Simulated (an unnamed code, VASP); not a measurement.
# Timings for BiNI: PBE and r²SCAN

The system is a crystal of composition BiNI. A run at the r²SCAN level (6 atoms, 8×8×4 k mesh) finished in 15 min in VASP, with 1 MPI rank on an Intel Xeon.

Cell: 6 atoms, space group P4/nmm, edges of 4.025, 4.025 and 9.221 Å, angles of 90°, 24.90 Å³ per atom. Single point with forces and stress, computed with VASP 6.6.1. Settings: plane waves to 660 eV with PAW (Bi_d, I, N); an 8×8×4 k mesh; no spin polarisation. r²SCAN took 15 min with 1 MPI rank on an Intel Xeon. Result: no gap, pressure 0.1 GPa, largest force 0.737 eV/Å.

The forces show that the atoms are well away from equilibrium. The time of r²SCAN includes a first step with PBE, which took 5.5 min.

Another cell: 6 atoms, space group P4/nmm, edges of 4.038, 4.038 and 9.250 Å, angles of 90°, 25.13 Å³ per atom. Single point with forces and stress, computed with the unnamed code. Settings: plane waves to 420 eV with PAW; a 5×5×2 k mesh; no spin polarisation; PBE. Result: no gap, pressure 0.9 GPa, largest force 0.568 eV/Å.

The forces show that the atoms are well away from equilibrium.

Each step of the r²SCAN run was launched with `mpirun -np 1 vasp_std > vasp.out`.

Each time is the wall time of a single run on a shared host, where other jobs can slow it. The unnamed code was a development build of December 2026. The results hold for the settings shown, and need not be converged.
